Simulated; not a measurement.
# The cost of calculations on Y10N10

The system is a slab of composition Y10N10. A run at the HSE06 level (20 atoms, 4×4×1 k mesh) finished in 13 s, on one NVIDIA GB200 GPU and 8 threads of an Arm Neoverse V2. Every run below took under a minute.

Cell: 20 atoms, edges of 3.434, 3.434 and 34.854 Å, angles of 90°. Single point with forces, populations and analysis of states, computed with an electronic-structure code. Settings: plane waves to 420 eV with PAW; a 4×4×1 k mesh; no spin polarisation. HSE06 took 13 s on one NVIDIA GB200 GPU and 8 threads of an Arm Neoverse V2. Result: gap 1.03 eV, largest force 0.150 eV/Å.

Starting cell: 20 atoms, edges of 3.434, 3.434 and 34.854 Å, angles of 90°. Its atoms' positions may differ from those above. Relaxation of the atoms, computed with an electronic-structure code. Further output: populations. Settings: plane waves to 420 eV with PAW; a 6×6×1 k mesh; no spin polarisation. PBEsol took 5.3 s on one NVIDIA GB200 GPU and 8 threads of an Arm Neoverse V2. Result: gap 0.10 eV.

The HSE06 run was launched with `dft run in.yaml --threads 8 --pin off --max-ram 118750MiB --runs-dir r --events-out ev --progress --plain --backend cuda --devices 0, --max-vram 170GiB`.

Times are wall-clock times, each measured once on a shared host, where other jobs can slow it. Other jobs may have used the GPU too. The times of the program are those of a development build of December 2026. Gaps lie between the cell's highest filled and lowest empty level on the k mesh. Results belong to these settings; their convergence is not shown here.
